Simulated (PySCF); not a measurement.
# The cost of calculations on C8H10

C8H10 (SMILES C#CC1=CCCCC1) has 18 atoms, and is taken here as neutral and with spin multiplicity 1. An NMR calculation at the PBE0/pcSseg-1 level (186 basis functions) needed 43 s in PySCF, on 1 thread of an Arm Neoverse N1. Every run below took under a minute.

Neighbour distances: C–C 1.20 to 1.53 Å, C–H 1.05 to 1.10 Å. NMR calculations, computed with PySCF 2.14.0 (with in-house routines). Settings: density fitting.

| Method | Basis | Mean C shielding (ppm) | Mean H shielding (ppm) | HOMO–LUMO gap (eV) | Wall time | Hardware | Notes |
| --- | --- | --- | --- | --- | --- | --- | --- |
| B97-D | pcSseg-1 (186 functions) | 113.0 | 29.35 | 4.24 | 40 s | 1 thread, Arm Neoverse V1 |  |
| LC-ωPBE | MINI (50 functions) | 171.2 | 28.28 | 11.46 | 10 s | 1 thread, Arm Neoverse V1 |  |
| PBE0 | pcSseg-1 (186 functions) | 116.5 | 29.27 | 6.17 | 43 s | 1 thread, Arm Neoverse N1 | also field gradients |

No ratio to B97-D/pcSseg-1 is drawn for LC-ωPBE/MINI or PBE0/pcSseg-1, since the runs differ in hardware or settings.

Times are wall-clock times, each measured once on a shared host, where other jobs can slow it. Results belong to these settings; their convergence is not shown here.
